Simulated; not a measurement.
# How long does r²SCAN take for C3H3Si?

C3H3Si (SMILES C=CC#[Si]) has 7 atoms, and is taken here as neutral and with spin multiplicity 2. A run at the r²SCAN-D4/def2-SVP level (75 basis functions) took 6.6 s, on 2 threads of an Intel Xeon at 2.5 GHz (Skylake/Cascade Lake).

Neighbour distances: Si–C 1.74 Å, C–C 1.35 to 1.39 Å, C–H 1.08 to 1.09 Å. Single points, computed with an electronic-structure code. Settings: unrestricted. Each run used 2 threads of an Intel Xeon at 2.5 GHz (Skylake/Cascade Lake).
- r²SCAN-D4 (def2-SVP, 75 functions; no search from other starts): 6.6 s; energy −405.18238 hartree
- HF (STO-3G, 27 functions): 3.0 s; energy −399.39051 hartree

No ratio is drawn from the two times, since the runs differ in settings. ⟨S²⟩ of the unrestricted determinant reaches 1.84, against 0.75 for a pure spin state.

The r²SCAN-D4/def2-SVP run was launched with `dft run input.yaml --threads 2 --pin off --max-ram 4350MiB --events-out events.jsonl --progress --plain --runs-dir runs`.

Times are wall-clock times, each measured once on a shared host, where other jobs can slow it. The program was a development build of December 2026, and later builds may differ in speed. Unless noted, its times include a search for a lower state from other starts. Results belong to these settings; their convergence is not shown here.
